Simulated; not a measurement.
# Timings for GeSi2H4F: r²SCAN, CCSD(T) and more

GeSi2H4F (SMILES F[SiH]=[Ge][SiH3]) has 8 atoms, and is taken here as neutral and with spin multiplicity 2. A run at the CCSD(T)/def2-SVP level (102 basis functions) took 25 s, on 2 threads of an Intel Xeon Platinum 8259CL (Cascade Lake).

Neighbour distances: Ge–Si 2.37 to 2.51 Å, Si–F 1.65 Å, Si–H 1.50 to 1.51 Å. Single points, run with an electronic-structure code. Settings: unrestricted. Each run used 2 threads of an Intel Xeon Platinum 8259CL (Cascade Lake).

| Method | Basis | Energy (hartree) | Correlation energy (hartree) | Dipole (D) | Wall time | Notes |
| --- | --- | --- | --- | --- | --- | --- |
| PBE0 | def2-TZVPD (216 functions) | −2757.69870 | – | 1.47 | 15 s | also forces |
| MP2 | def2-TZVPP (219 functions) | −2755.78137 | −0.71423 | – | 15 s | 20 frozen orbitals |
| CCSD(T) | def2-SVP (102 functions) | −2755.10297 | −0.64006 | – | 25 s | 20 frozen orbitals |

No ratio to PBE0/def2-TZVPD is drawn for MP2/def2-TZVPP or CCSD(T)/def2-SVP, since the runs differ in settings.

Another geometry was used too. Neighbour distances: Ge–Si 2.29 to 2.41 Å, Si–F 1.63 Å, Si–H 1.47 Å. Single point, computed with an electronic-structure code. Settings: def2-SVP (102 functions); unrestricted; no search from other starts. r²SCAN-D4 took 3.3 s on 2 threads of an Intel Xeon Platinum 8259CL (Cascade Lake). Result: energy −2757.60522 hartree.

The CCSD(T)/def2-SVP run was launched with `dft run input.yaml --threads 2 --pin off --max-ram 4350MiB --events-out events.jsonl --progress --plain --runs-dir runs`.

Times are wall-clock times, each measured once on a shared host, where other jobs can slow it. The times of the program are those of a development build of December 2026. Unless noted, its times include a search for a lower state from other starts. The results hold for the settings shown, and need not be converged.
